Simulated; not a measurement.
# ZrN3: results and run times by method

ZrN3 has 4 atoms, and is taken here as neutral and with spin multiplicity 6, which need not be its ground state. A run at the CCSDT(Q)/def2-SVP level (73 basis functions) took 87 s, on one NVIDIA H100 GPU and 2 threads of an AMD EPYC 7R13 (Zen 3). Every run below took under five minutes.

Neighbour distances: Zr–N 1.82 to 2.06 Å. Single points, computed with an electronic-structure code. Settings: def2-SVP (73 functions); unrestricted; core potential.

| Method | Energy (hartree) | Correlation energy (hartree) | Wall time | Hardware | Notes |
| --- | --- | --- | --- | --- | --- |
| PBE | −210.71137 | – | 24 s | 1 thread, AMD EPYC 7R13 (Zen 3) |  |
| r²SCAN | −210.81253 | – | 55 s | 1 thread, AMD EPYC 7R13 (Zen 3) |  |
| HF | −209.52710 | – | 13 s | 1 thread, AMD EPYC 7R13 (Zen 3) |  |
| B3LYP | −210.87941 | – | 17 s | 1 thread, AMD EPYC 7R13 (Zen 3) |  |
| PBE0 | −210.66127 | – | 39 s | 1 thread, AMD EPYC 7R13 (Zen 3) |  |
| ωB97M-V | −210.71474 | – | 59 s | 1 thread, AMD EPYC 7R13 (Zen 3) |  |
| B2PLYP | −210.54287 | – | 27 s | 1 thread, AMD EPYC 7R13 (Zen 3) | 7 frozen orbitals |
| RPA@PBE | −210.24538 | −0.87773 | 26 s | 1 thread, AMD EPYC 7R13 (Zen 3) | 7 frozen orbitals |
| CCSD(T) | −210.01838 | −0.49128 | 93 s | 1 thread, AMD EPYC 7R13 (Zen 3) | 7 frozen orbitals |
| CCSDT(Q) | −210.03042 | −0.50332 | 87 s | 1 × NVIDIA H100 + 2 threads, AMD EPYC 7R13 (Zen 3) | 7 frozen orbitals |

No ratio to PBE is drawn for the higher levels, because of different hardware or searches for a lower state. ⟨S²⟩ of the unrestricted determinant reaches 9.19, against 8.75 for a pure spin state. CCSDT(Q) lies 12.04 millihartree below CCSD(T). The T1 diagnostic reaches 0.097, so coupled cluster is less dependable here than usual.

The CCSDT(Q) run was launched with `dft run in.yaml --threads 2 --pin off --events-out ev --progress --plain --max-ram 24576MiB --backend cuda --devices 0, --max-vram 18GiB`.

Each time is the wall time of a single run on a shared host, where other jobs can slow it. Other jobs may have used the GPU too. The program was a development build of December 2026, and later builds may differ in speed. Unless noted, its times include a search for a lower state from other starts. The results hold for the settings shown, and need not be converged.
